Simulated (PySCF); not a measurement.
# Timings for C2H9ClF2O4Si4: M06-2X and PBE0

C2H9ClF2O4Si4 (SMILES C[Si]1(C)O[SiH](F)O[SiH](Cl)O[SiH](F)O1) has 22 atoms, and is taken here as neutral and with spin multiplicity 1. An NMR calculation at the PBE0/pcSseg-1 level (301 basis functions) took 75 s in PySCF, on 1 thread of an Intel Xeon 6975P-C (Granite Rapids). Every run below took under five minutes.

Neighbour distances include: Si–Cl 1.98 Å, Si–F 1.60 Å, Si–O 1.60 to 1.64 Å, Si–C 1.89 Å. NMR calculation, run with PySCF 2.14.0 (with in-house routines). Settings: pcSseg-1 (301 functions); density fitting. PBE0 took 75 s on 1 thread of an Intel Xeon 6975P-C (Granite Rapids). Result: mean C shielding 184.7 ppm, mean H shielding 30.00 ppm, HOMO–LUMO gap 9.61 eV.

Neighbour distances include: Si–Cl 1.98 Å, Si–F 1.60 Å, Si–O 1.60 to 1.64 Å, Si–C 1.89 Å. Single point, run with PySCF 2.14.0 (with in-house routines). Settings: cc-pVDZ (247 functions); density fitting. M06-2X took 45 s on 1 thread of an Intel Xeon 6975P-C (Granite Rapids). Result: energy −2200.65563 hartree, HOMO–LUMO gap 11.46 eV, dipole 1.64 D.

Each time is the wall time of a single run on a shared host, where other jobs can slow it. The results hold for the settings shown, and need not be converged.
